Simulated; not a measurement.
# NaLuS2: results and run times by method

The system is a crystal of composition NaLuS2. A run at the HSE06 level (4 atoms, 4×4×4 k mesh) took 54 s, on 4 threads of an Arm Neoverse V1. Every run below took under a minute.

Cell: 4 atoms, space group R-3m, edges of 6.978 Å, angles of 32.3°, 21.60 Å³ per atom. Single points with forces, stress and bands on a path, computed with an electronic-structure code. Settings: no spin polarisation.

| Method | Basis | k mesh | Gap (eV) | Pressure (GPa) | Largest force (eV/Å) | Wall time | Hardware |
| --- | --- | --- | --- | --- | --- | --- | --- |
| PBE | PAW, 420 eV | 8×8×8 | 2.27 | 1.1 | 0.047 | 6.1 s | 2 threads, AMD EPYC 7R43 (Zen 3) |
| r²SCAN | PAW, 500 eV | 8×8×8 | 2.68 | 0.0 | 0.000 | 9.8 s | 2 threads, AMD EPYC 7R43 (Zen 3) |
| HSE06 | PAW, 420 eV | 4×4×4 | 3.28 | 0.8 | 0.037 | 54 s | 4 threads, Arm Neoverse V1 |
| HSE06 | PAW, 420 eV | 4×4×4 | 3.28 | 0.8 | 0.037 | 56 s | 1 × NVIDIA H100 + 2 threads, AMD EPYC 7R13 (Zen 3) |

No ratio to PBE is drawn for r²SCAN, HSE06 (CPU) or HSE06 (GPU), since the runs differ in hardware or settings.

Starting cell: 4 atoms, space group R-3m, edges of 7.048 Å, angles of 32.2°, 22.04 Å³ per atom. Relaxations of cell and atoms, computed with an electronic-structure code. Settings: an 8×8×8 k mesh; no spin polarisation. Hardware for each run: 2 threads of an AMD EPYC 7R43 (Zen 3).

| Method | Basis | Relaxed volume (Å³/atom) | Gap (eV) | Wall time |
| --- | --- | --- | --- | --- |
| PBEsol | PAW, 420 eV | 21.13 | 2.08 | 28 s |
| r²SCAN | PAW, 500 eV | 21.60 | 2.68 | 45 s |

No ratio is drawn from the two times, since the runs differ in settings.

The HSE06 (CPU) run was launched with `dft run input.yaml --threads 4 --pin off --max-ram 3686MiB --backend cpu --events-out ev --progress --plain --runs-dir out`.

Times are wall-clock times, each measured once on a host shared with other jobs, which makes it rough. Other jobs may have used the GPU too. The times of the program are those of a development build of December 2026. Gaps are read on the k mesh, which can miss the band edges. The results hold for the settings shown, and need not be converged.
